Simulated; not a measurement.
# How long does HSE06 take for ZnSn24O48?

The system is a supercell of composition ZnSn24O48 with a charge of +2 per cell. A run at the HSE06 level (73 atoms, 1×1×1 k mesh) needed 42 s, on one NVIDIA H100 GPU and 4 threads of an AMD EPYC 7R13 (Zen 3). Every run below took under a minute.

Cell: 73 atoms, edges of 9.538, 9.538 and 9.636 Å, angles of 90°, 12.01 Å³ per atom. Single points with forces, populations and analysis of states, computed with an electronic-structure code. Settings: no spin polarisation. Each run used one NVIDIA H100 GPU and 4 threads of an AMD EPYC 7R13 (Zen 3).

| Method | Basis | k mesh | Gap (eV) | Largest force (eV/Å) | Wall time | Notes |
| --- | --- | --- | --- | --- | --- | --- |
| PBE | PAW, 420 eV | 1×1×1 shifted | 2.21 | 0.206 | 8.3 s | symmetry off |
| PBEsol | PAW, 420 eV | 1×1×1 | 0.86 | 0.051 | 8.0 s |  |
| r²SCAN | PAW, 500 eV | 1×1×1 shifted | 2.81 | 0.095 | 19 s | symmetry off |
| HSE06 | PAW, 420 eV | 1×1×1 | 2.70 | 0.160 | 42 s |  |

No ratio to PBE is drawn for r²SCAN or HSE06, since the runs differ in settings. The gap is 1.84 eV wider with HSE06 than with PBEsol.

The HSE06 run was launched with `dft run in.yaml --threads 4 --pin off --max-ram 61750MiB --runs-dir r --events-out ev --progress --plain --backend cuda --devices 0, --max-vram 37GiB`.

Each time is the wall time of a single run on a host shared with other jobs, which makes it rough. Other jobs may have used the GPU too. The times of the program are those of a development build of December 2026. Gaps lie between the cell's highest filled and lowest empty level on the k mesh. Results belong to these settings; their convergence is not shown here.
